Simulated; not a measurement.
# C2H4ClSi at 2 levels of theory: results, times and hardware

C2H4ClSi (SMILES Cl[Si-]1CC1) has 8 atoms, and is taken here with a charge of −1 and with spin multiplicity 3, which need not be its ground state. A run at the PBE0/def2-TZVPD level (199 basis functions) finished in 23 s, on 2 threads of an Arm Neoverse V2.

Neighbour distances: Si–Cl 2.30 Å, Si–C 1.94 Å, C–C 1.51 Å, C–H 1.10 Å. Single point, computed with an electronic-structure code. Settings: def2-TZVPD (199 functions); unrestricted. PBE0 took 23 s on 2 threads of an Arm Neoverse V2. Result: energy −827.91791 hartree.

Another geometry was used too. Neighbour distances: Si–Cl 2.36 Å, Si–C 1.92 Å, C–C 1.53 Å, C–H 1.09 Å. Single point, computed with an electronic-structure code. Settings: def2-SVPD (123 functions); unrestricted; no search from other starts. r²SCAN-D4 took 4.8 s on 2 threads of an Arm Neoverse V2. Result: energy −827.85700 hartree.

The PBE0/def2-TZVPD run was launched with `dft run input.yaml --threads 2 --pin off --max-ram 4350MiB --events-out events.jsonl --progress --plain --runs-dir runs`.

Each time is the wall time of a single run on a host shared with other jobs, which makes it rough. The times of the program are those of a development build of December 2026. Unless noted, its times include a search for a lower state from other starts. Results belong to these settings; their convergence is not shown here.
